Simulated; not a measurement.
# Timings for CH3F2GaSe: r²SCAN and PBE0

CH3F2GaSe (SMILES C[Se][Ga]([F])[F]) has 8 atoms, and is taken here as neutral and with spin multiplicity 3, which need not be its ground state. A run at the PBE0/def2-TZVPD level (255 basis functions) needed 58 s, on 2 threads of an Arm Neoverse V1. Every run below took under a minute.

Neighbour distances: Ga–Se 2.28 Å, C–Se 1.96 Å, Ga–F 1.74 to 1.75 Å, C–H 1.10 Å. Single point, run with an electronic-structure code. Settings: def2-TZVPD (255 functions); unrestricted. PBE0 took 58 s on 2 threads of an Arm Neoverse V1. Result: energy −4565.30827 hartree.

Another geometry was used too. Neighbour distances: Ga–Se 2.32 Å, C–Se 1.98 Å, Ga–F 1.77 to 1.78 Å, C–H 1.09 Å. Single point, computed with an electronic-structure code. Settings: def2-SVP (121 functions); unrestricted; no search from other starts. r²SCAN-D4 took 6.9 s on 2 threads of an Arm Neoverse V1. Result: energy −4565.12920 hartree.

The PBE0/def2-TZVPD run was launched with `dft run input.yaml --threads 2 --pin off --max-ram 5220MiB --events-out events.jsonl --progress --plain --runs-dir runs`.

Times are wall-clock times, each measured once on a host shared with other jobs, which makes it rough. The program was a development build of December 2026, and later builds may differ in speed. Unless noted, its times include a search for a lower state from other starts. Results belong to these settings; their convergence is not shown here.
